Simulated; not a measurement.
CHCl2FO at 11 levels of theory: results, times and hardware

CHCl2FO (SMILES OC(F)(Cl)Cl) has 6 atoms, and is taken here as neutral and with spin multiplicity 1. A run at the CCSD(T)/def2-TZVPP level (191 basis functions) needed 96 s, on 2 threads of an Intel Xeon at 2.7 GHz.

Neighbour distances: C–Cl 1.79 Å, C–F 1.33 Å, C–O 1.34 Å, O–H 0.96 Å. Single points, run with an electronic-structure code. Hardware for each run: 2 threads of an Intel Xeon at 2.7 GHz.

Method     Basis                       Energy (hartree)  Correlation energy (hartree)  HOMO–LUMO gap (eV)  Dipole (D)  Wall time  Notes
LDA        def2-TZVPP (191 functions)  −1129.82381       –                             5.68                –           2.1 s
BLYP-D4    def2-TZVPP (191 functions)  −1134.26731       –                             5.69                –           2.8 s
B97M-V     def2-TZVPP (191 functions)  −1133.99404       –                             6.54                –           8.0 s
r²SCAN-D4  def2-TZVPP (191 functions)  −1134.13836       –                             6.30                1.87        5.5 s      also forces
HSE06-D4   def2-TZVPP (191 functions)  −1133.75443       –                             7.56                –           4.6 s
PBE0-D4    def2-TZVPP (191 functions)  −1133.77898       –                             8.36                –           3.1 s
ωB97X-V    def2-TZVPP (191 functions)  −1134.08602       –                             13.18               –           8.5 s
B2PLYP     def2-TZVPP (191 functions)  −1133.89847       –                             –                   –           8.5 s      13 frozen orbitals
MP2        def2-QZVPP (341 functions)  −1133.01242       −1.12297                      –                   –           27 s       13 frozen orbitals
RPA@PBE    def2-TZVPP (191 functions)  −1133.38278       −1.59226                      –                   –           7.0 s      13 frozen orbitals
CCSD(T)    def2-TZVPP (191 functions)  −1132.95654       −1.10187                      –                   –           96 s       13 frozen orbitals

With matching settings and hardware, B2PLYP/def2-TZVPP took about 4.1 times as long as LDA/def2-TZVPP, RPA@PBE/def2-TZVPP about 3.4 times and CCSD(T)/def2-TZVPP about 46 times. No ratio to LDA/def2-TZVPP is drawn for r²SCAN-D4/def2-TZVPP or MP2/def2-QZVPP, since the runs differ in settings.

The CCSD(T)/def2-TZVPP run was launched with:
    dft run in.yaml --threads 2 --pin off --events-out ev --progress --plain --max-ram 4352MiB

Times are wall-clock times, each measured once on a host shared with other jobs, which makes it rough. The times of the program are those of a development build of December 2026. Unless noted, its times include a search for a lower state from other starts. The results hold for the settings shown, and need not be converged.
